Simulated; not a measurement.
# How long does B3LYP take for Sn3H6O9?

Sn3H6O9 has 18 atoms, and is taken here with a charge of −1 and with spin multiplicity 2. A run at the B3LYP-D4/def2-SVP level (234 basis functions) finished in 19 s, on 4 threads of an Arm Neoverse V2, building on an earlier run. Every run below took under a minute.

Neighbour distances: Sn–O 1.87 to 2.38 Å, O–O 1.42 to 1.46 Å, Sn–H 1.71 Å, O–H 0.97 to 1.04 Å. Single points, run with an electronic-structure code. Settings: def2-SVP (234 functions); unrestricted; no search from other starts; core potential. Each run used 4 threads of an Arm Neoverse V2.
- PBE-D4 (started from an earlier run): 12 s; energy −1322.21785 hartree
- B3LYP-D4 (started from an earlier run): 19 s; energy −1323.10438 hartree
- PBE0-D4: 26 s; energy −1322.16932 hartree

No ratio to PBE-D4 is drawn for B3LYP-D4 or PBE0-D4, because of different settings or a start from an earlier run. The highest filled level lies above zero in at least one run, where the extra charge is then held only by the finite basis.

The B3LYP-D4 run was launched with `dft run in.yaml --threads 4 --pin off --events-out ev --progress --plain --max-ram 6963MiB`.

Times are wall-clock times, each measured once on a shared host, where other jobs can slow it. The program was a development build of December 2026, and later builds may differ in speed. Results belong to these settings; their convergence is not shown here.
